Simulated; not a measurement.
# The cost of calculations on C6H14Br2HfN4

C6H14Br2HfN4 has 27 atoms, and is taken here as neutral and with spin multiplicity 3, which need not be its ground state. A run at the PBE0-D4/def2-SVP level (306 basis functions) took 49 s, on 4 threads of an Arm Neoverse V2. Every run below took under five minutes.

Neighbour distances include: Hf–Br 2.57 Å, Hf–N 2.21 to 2.24 Å, Hf–C 2.64 Å, C–N 1.32 to 1.44 Å. Single points, run with an electronic-structure code. Settings: def2-SVP (306 functions); unrestricted; no search from other starts; core potential. Each one ran with 4 threads of an Arm Neoverse V2.

| Method | Energy (hartree) | Wall time | Notes |
| --- | --- | --- | --- |
| PBE-D4 | −5650.29789 | 27 s | started from an earlier run |
| r²SCAN-D4 | −5651.34891 | 2.1 min | started from an earlier run |
| PBE0-D4 | −5650.47448 | 49 s |  |

No ratio to PBE-D4 is drawn for r²SCAN-D4 or PBE0-D4, because of different settings or a start from an earlier run.

The PBE0-D4 run was launched with `dft run in.yaml --threads 4 --pin off --events-out ev --progress --plain --max-ram 6963MiB`.

Times are wall-clock times, each measured once on a host shared with other jobs, which makes it rough. The times of the program are those of a development build of December 2026. The results hold for the settings shown, and need not be converged.
